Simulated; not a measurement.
# How long does HSE06 take for Ge12N15?

The system is a supercell of composition Ge12N15 with a charge of +3 per cell. A run at the HSE06 level (27 atoms, 1×1×1 shifted k mesh) finished in 16 s, on 8 threads of an Intel Xeon Platinum 8375C (Ice Lake), building on an earlier run.

Cell: 27 atoms, edges of 8.131, 8.131 and 6.229 Å, angles of 90°, 90° and 120°, 13.21 Å³ per atom. Single points with forces, computed with an electronic-structure code. Settings: a 1×1×1 shifted k mesh; no spin polarisation. Each run used 8 threads of an Intel Xeon Platinum 8375C (Ice Lake).

| Method | Basis | Gap (eV) | Largest force (eV/Å) | Wall time | Notes |
| --- | --- | --- | --- | --- | --- |
| LDA | PAW (an earlier set), 420 eV | 0.66 | 0.407 | 1.9 s |  |
| PBE | PAW (an earlier set), 550 eV | 0.69 | 0.010 | 2.4 s |  |
| HSE06 | PAW (an earlier set), 420 eV | 1.55 | 1.112 | 16 s | started from an earlier run; also populations and analysis of states |

No ratio to PBE is drawn for HSE06, since the runs differ in settings. The gap is 0.89 eV wider with HSE06 than with LDA.

The HSE06 run was launched with `dft run input.yaml --threads 8 --pin off --max-ram 18841MiB --backend cpu --events-out ev --progress --plain --runs-dir out`.

Times are wall-clock times, each measured once on a host shared with other jobs, which makes it rough. The program was a development build of December 2026, and later builds may differ in speed. Gaps lie between the cell's highest filled and lowest empty level on the k mesh. The 1×1×1 mesh is coarse, and a denser one would cost more. Results belong to these settings; their convergence is not shown here.
